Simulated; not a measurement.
# How long does CCSD(T) take for CH4B2O?

CH4B2O (SMILES CBB=O) has 8 atoms, and is taken here as neutral and with spin multiplicity 1. A run at the CCSD(T)/def2-TZVPP level (180 basis functions) took 20 s, on 2 threads of an Intel Xeon at 2.6 GHz. Every run below took under a minute.

Neighbour distances include: B–O 1.20 Å, B–C 1.55 Å, B–B 1.68 Å, C–H 1.09 to 1.11 Å. Single points, run with an electronic-structure code. Settings: def2-TZVPP (180 functions). Hardware for each run: 2 threads of an Intel Xeon at 2.6 GHz.
- PBE-D4: 1.2 s; energy −165.31302 hartree
- r²SCAN-D4: 2.2 s; energy −165.43302 hartree
- B3LYP-D4: 1.6 s; energy −165.55492 hartree
- PBE0-D4: 1.6 s; energy −165.32831 hartree, HOMO–LUMO gap 6.88 eV
- ωB97M-V: 4.5 s; energy −165.46243 hartree
- CCSD(T) (4 frozen orbitals): 20 s; energy −165.17605 hartree, correlation energy −0.64542 hartree

With matching settings and hardware, r²SCAN-D4 took about 1.8 times as long as PBE-D4, ωB97M-V about 3.7 times and CCSD(T) about 17 times.

The CCSD(T) run was launched with `dft run in.yaml --threads 2 --pin off --events-out ev --progress --plain --max-ram 4352MiB`.

Times are wall-clock times, each measured once on a shared host, where other jobs can slow it. The program was a development build of December 2026, and later builds may differ in speed. Unless noted, its times include a search for a lower state from other starts. Results belong to these settings; their convergence is not shown here.
